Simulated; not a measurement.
How long does CCSD(T) take for CH3FSi?

CH3FSi has 6 atoms, and is taken here with a charge of +1 and with spin multiplicity 2. A run at the CCSD(T)/def2-TZVPP level (146 basis functions) finished in 37 s, on 4 threads of an Arm Neoverse N1.

Neighbour distances: Si–F 1.62 Å, Si–C 1.89 Å, C–H 1.09 to 1.10 Å. Single points, computed with an electronic-structure code. Settings: unrestricted. Each one ran with 4 threads of an Arm Neoverse N1.

Method     Basis                       Energy (hartree)  Correlation energy (hartree)  Wall time  Notes
PBE-D4     def2-TZVPP (146 functions)  −428.71292        –                             1.8 s
r²SCAN-D4  def2-TZVPP (146 functions)  −428.91542        –                             4.0 s
B3LYP-D4   def2-TZVPP (146 functions)  −429.03510        –                             2.2 s
PBE0-D4    def2-TZVPP (146 functions)  −428.74033        –                             2.2 s
ωB97M-V    def2-TZVPP (146 functions)  −428.94006        –                             7.0 s
B2PLYP     def2-TZVPP (146 functions)  −428.79787        –                             3.4 s      7 frozen orbitals
MP2        def2-QZVPP (274 functions)  −428.33392        −0.53852                      8.5 s      7 frozen orbitals
CCSD(T)    def2-TZVPP (146 functions)  −428.31833        −0.53864                      37 s       7 frozen orbitals

No ratio to PBE-D4/def2-TZVPP is drawn for the higher levels, because of different settings or searches for a lower state.

The CCSD(T)/def2-TZVPP run was launched with:
    dft run in.yaml --threads 4 --pin off --events-out ev --progress --plain --max-ram 10444MiB

Times are wall-clock times, each measured once on a shared host, where other jobs can slow it. The times of the program are those of a development build of December 2026. Unless noted, its times include a search for a lower state from other starts. Results belong to these settings; their convergence is not shown here.
